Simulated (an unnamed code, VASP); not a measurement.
# The cost of calculations on CaZrN2

The system is a crystal of composition CaZrN2. A relaxation of cell and atoms at the r²SCAN+rVV10 level (8 atoms, 6×6×6 k mesh) finished in 3.1 h in VASP, with 1 MPI rank on an AMD EPYC (Zen 5).

Starting cell: 8 atoms, space group I-42d, edges of 5.763 Å, angles of 122.8°, 122.8° and 85.2°, 16.14 Å³ per atom. Relaxation of cell and atoms, run with VASP 6.6.1. Settings: plane waves to 660 eV with PAW (Ca_sv, N, Zr_sv); a 6×6×6 k mesh; no spin polarisation. r²SCAN+rVV10 took 3.1 h with 1 MPI rank on an AMD EPYC (Zen 5). Result: relaxed volume 16.19 Å³/atom, gap 2.88 eV.

The time of r²SCAN+rVV10 includes a first relaxation with PBE, which took 30 min.

Starting cell: 8 atoms, space group I-42d, edges of 5.789 Å, angles of 131.5°, 131.5° and 71.1°, 13.33 Å³ per atom. Relaxation of cell and atoms, computed with the unnamed code. Further output: fields on a grid. Settings: plane waves to 420 eV with PAW; a 6×6×6 k mesh; no spin polarisation. PBEsol result: relaxed volume 16.14 Å³/atom, gap 2.50 eV.

Each step of the r²SCAN+rVV10 run was launched with `mpirun -np 1 vasp_std > vasp.out`.

Each time is the wall time of a single run on a host shared with other jobs, which makes it rough. Gaps are read on the k mesh, which can miss the band edges. The results hold for the settings shown, and need not be converged.
